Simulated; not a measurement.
How long does CCSD(T) take for Li3Si6?

Li3Si6 has 9 atoms, and is taken here as neutral and with spin multiplicity 2. A run at the CCSD(T)/def2-SVP level (135 basis functions) needed 13 s, on 4 threads of an AMD EPYC 9R45 (Zen 5), building on an earlier run. Every run below took under a minute.

Neighbour distances: Si–Si 2.36 to 2.64 Å, Li–Si 2.46 to 2.89 Å, Li–Li 2.88 to 3.06 Å. Single points, computed with an electronic-structure code. Settings: unrestricted; no search from other starts. Each run used 4 threads of an AMD EPYC 9R45 (Zen 5).

Method      Basis                      Energy (hartree)  Correlation energy (hartree)  Dipole (D)  Wall time  Notes
BLYP-D4     def2-TZVP (264 functions)  −1759.60074       –                             –           3.6 s      started from an earlier run
PBE-D4      def2-TZVP (264 functions)  −1758.70516       –                             6.94        3.5 s      started from an earlier run; also forces
r²SCAN-D4   def2-TZVP (264 functions)  −1759.44589       –                             –           8.0 s      started from an earlier run
HF          STO-3G (69 functions)      −1735.59068       –                             –           0.40 s
PBE0-D4     def2-TZVP (264 functions)  −1758.85106       –                             –           9.0 s      started from an earlier run
r²SCAN0-D4  def2-TZVP (264 functions)  −1759.41049       –                             –           14 s       started from an earlier run
r²SCANh-D4  def2-TZVP (264 functions)  −1759.43124       –                             –           14 s       started from an earlier run
MP2         def2-TZVP (264 functions)  −1756.77660       −0.85959                      –           6.0 s      30 frozen orbitals; started from an earlier run
CCSD(T)     def2-SVP (135 functions)   −1755.99277       −0.69368                      –           13 s       30 frozen orbitals; started from an earlier run

No ratio to PBE-D4/def2-TZVP is drawn for the higher levels, since the runs differ in settings.

The CCSD(T)/def2-SVP run was launched with:
    dft run in.yaml --threads 4 --pin off --events-out ev --progress --plain --max-ram 4787MiB

Times are wall-clock times, each measured once on a host shared with other jobs, which makes it rough. The times of the program are those of a development build of December 2026. Results belong to these settings; their convergence is not shown here.
